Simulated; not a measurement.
# How long does HSE06 take for Ga31As33?

The system is a supercell of composition Ga31As33 with a charge of +3 per cell. A run at the HSE06 level (64 atoms, 1×1×1 shifted k mesh) finished in 98 s, on one NVIDIA GB200 GPU and 8 threads of an Arm Neoverse V2.

Cell: 64 atoms, edges of 11.320 Å, angles of 90°, 22.67 Å³ per atom. Single point with forces, populations and analysis of states, computed with an electronic-structure code. Settings: plane waves to 420 eV with PAW; a 1×1×1 shifted k mesh; spin-polarised; symmetry off. HSE06 took 98 s on one NVIDIA GB200 GPU and 8 threads of an Arm Neoverse V2. Result: largest force 0.198 eV/Å.

At one k point in this cell, the results of HSE06 may be off.

Starting cell: 64 atoms, edges of 11.320 Å, angles of 90°, 22.67 Å³ per atom. Its atoms' positions may differ from those above. Relaxation of the atoms, run with an electronic-structure code. Further output: populations. Settings: plane waves to 420 eV with PAW; a 1×1×1 shifted k mesh; spin-polarised; symmetry off. PBEsol took 7.7 s on one NVIDIA GB200 GPU and 8 threads of an Arm Neoverse V2. Result: no gap, net moment 0.38 μB.

The HSE06 run was launched with `dft run in.yaml --threads 8 --pin off --max-ram 118750MiB --runs-dir r --events-out ev --progress --plain --backend cuda --devices 0, --max-vram 170GiB`.

Times are wall-clock times, each measured once on a shared host, where other jobs can slow it. Other jobs may have used the GPU too. The program was a development build of December 2026, and later builds may differ in speed. With spin, its times can include a search for a lower state. The 1×1×1 mesh is coarse, and a denser one would cost more. Results belong to these settings; their convergence is not shown here.
